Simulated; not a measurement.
How long does PBE0 take for AlSiH5OCl2?

AlSiH5OCl2 has 10 atoms, and is taken here as neutral and with spin multiplicity 1. A geometry optimisation at the PBE0-D4/def2-SVP level (111 basis functions) took 85 s, on 2 threads of an Arm Neoverse V1. Every run below took under five minutes.

Neighbour distances at the start include: Al–Cl 2.08 Å, Si–O 1.66 Å, Al–O 1.74 Å, Si–H 1.49 to 1.50 Å. No bond of normal length joins AlSiH3OCl2 and H2, which come within 2.22 Å. Geometry optimisation, computed with an electronic-structure code. Settings: def2-SVP (111 functions). PBE0-D4 took 85 s on 2 threads of an Arm Neoverse V1. Result: energy −1529.62405 hartree, dipole 1.89 D.

Neighbour distances at the start include: Al–Cl 2.09 to 2.19 Å, Si–O 1.67 Å, Al–O 1.69 Å, Si–H 1.50 to 1.51 Å. No bond of normal length joins AlSiH3OCl2 and H2, which come within 2.47 Å. Geometry optimisation, run with an electronic-structure code. Settings: def2-SVP (111 functions). PBE-D4 took 12 s on 4 threads of an Arm Neoverse V1. Result: energy −1529.48518 hartree, dipole 1.58 D.

The PBE0-D4 run was launched with:
    dft run input.yaml --threads 2 --pin off --max-ram 3072MiB --backend cpu --events-out ev --progress --plain --runs-dir out

Each time is the wall time of a single run on a shared host, where other jobs can slow it. The times of the program are those of a development build of December 2026. Unless noted, its times include a search for a lower state from other starts. Results belong to these settings; their convergence is not shown here.
